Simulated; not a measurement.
# What PBE and B3LYP cost for SiNH6O3Cl

SiNH6O3Cl has 12 atoms, and is taken here as neutral and with spin multiplicity 1. A geometry optimisation at the B3LYP-D4/def2-SVP level (122 basis functions) took 54 s, on 4 threads of an Arm Neoverse V1.

Neighbour distances at the start: Si–Cl 2.11 Å, Si–O 1.65 to 1.66 Å, O–H 0.96 to 0.97 Å, N–H 1.02 to 1.03 Å. No bond of normal length joins SiH3O3Cl and NH3, which come within 2.14 Å. Geometry optimisation, run with an electronic-structure code. Settings: def2-SVP (122 functions). B3LYP-D4 took 54 s on 4 threads of an Arm Neoverse V1. Result: energy −1033.51368 hartree, dipole 3.93 D.

Neighbour distances at the start: Si–Cl 2.12 Å, Si–O 1.64 to 1.67 Å, O–H 0.97 to 1.02 Å, N–H 1.03 to 1.04 Å. No bond of normal length joins SiH3O3Cl and NH3, which come within 1.71 Å. Geometry optimisation, run with an electronic-structure code. Settings: def2-SVP (122 functions). PBE-D4 took 24 s on 4 threads of an Arm Neoverse V2. Result: energy −1032.84483 hartree, dipole 3.45 D.

The B3LYP-D4 run was launched with `dft run input.yaml --threads 4 --pin off --max-ram 5120MiB --backend cpu --events-out ev --progress --plain --runs-dir out`.

Times are wall-clock times, each measured once on a host shared with other jobs, which makes it rough. The times of the program are those of a development build of December 2026. Unless noted, its times include a search for a lower state from other starts. Results belong to these settings; their convergence is not shown here.
